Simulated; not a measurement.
# SiNH6Cl2F at 12 levels of theory: results, times and hardware

SiNH6Cl2F has 11 atoms, and is taken here as neutral and with spin multiplicity 1. A run at the CCSD(T)/def2-TZVPP level (272 basis functions) needed 2.1 min, on 8 threads of an Arm Neoverse V2. Every run below took under five minutes.

Neighbour distances: Si–Cl 2.17 Å, Si–F 1.77 Å, Si–H 1.49 Å, N–H 1.01 to 1.08 Å. No bond of normal length joins SiH2Cl2F and NH4, which come within 1.46 Å. The geometry need not be a minimum. Single points, computed with an electronic-structure code. Each one ran with 8 threads of an Arm Neoverse V2.

| Method | Basis | Energy (hartree) | Correlation energy (hartree) | HOMO–LUMO gap (eV) | Wall time | Notes |
| --- | --- | --- | --- | --- | --- | --- |
| LDA | def2-TZVPP (272 functions) | −1363.07034 | – | – | 0.85 s |  |
| PBE-D4 | def2-TZVPP (272 functions) | −1367.63533 | – | – | 1.2 s |  |
| B97M-V | def2-TZVPP (272 functions) | −1367.96308 | – | – | 5.5 s |  |
| r²SCAN-D4 | def2-TZVPP (272 functions) | −1368.16713 | – | – | 2.7 s |  |
| HF | STO-3G (43 functions) | −1350.04494 | – | – | 0.10 s |  |
| B3LYP-D4 | def2-TZVPP (272 functions) | −1368.39277 | – | – | 1.9 s |  |
| PBE0-D4 | def2-TZVPP (272 functions) | −1367.74303 | – | 6.65 | 2.1 s |  |
| ωB97M-V | def2-TZVPP (272 functions) | −1368.19747 | – | – | 6.0 s |  |
| PBE-QIDH | def2-TZVPP (272 functions) | −1367.47001 | – | – | 3.5 s | 17 frozen orbitals |
| MP2 | def2-QZVPP (504 functions) | −1366.68428 | −1.12228 | – | 13 s | 17 frozen orbitals |
| RPA@PBE | def2-TZVPP (272 functions) | −1367.12157 | −1.67139 | – | 3.4 s | 17 frozen orbitals |
| CCSD(T) | def2-TZVPP (272 functions) | −1366.64221 | −1.12269 | – | 2.1 min | 17 frozen orbitals |

On like hardware and at like settings, PBE-QIDH/def2-TZVPP took about 2.9 times as long as PBE-D4/def2-TZVPP, RPA@PBE/def2-TZVPP about 2.8 times and CCSD(T)/def2-TZVPP about 110 times. No ratio to PBE-D4/def2-TZVPP is drawn for MP2/def2-QZVPP, since the runs differ in settings.

The CCSD(T)/def2-TZVPP run was launched with `dft run in.yaml --threads 8 --pin off --events-out ev --progress --plain --max-ram 19148MiB`.

Each time is the wall time of a single run on a shared host, where other jobs can slow it. The program was a development build of December 2026, and later builds may differ in speed. Unless noted, its times include a search for a lower state from other starts. Results belong to these settings; their convergence is not shown here.
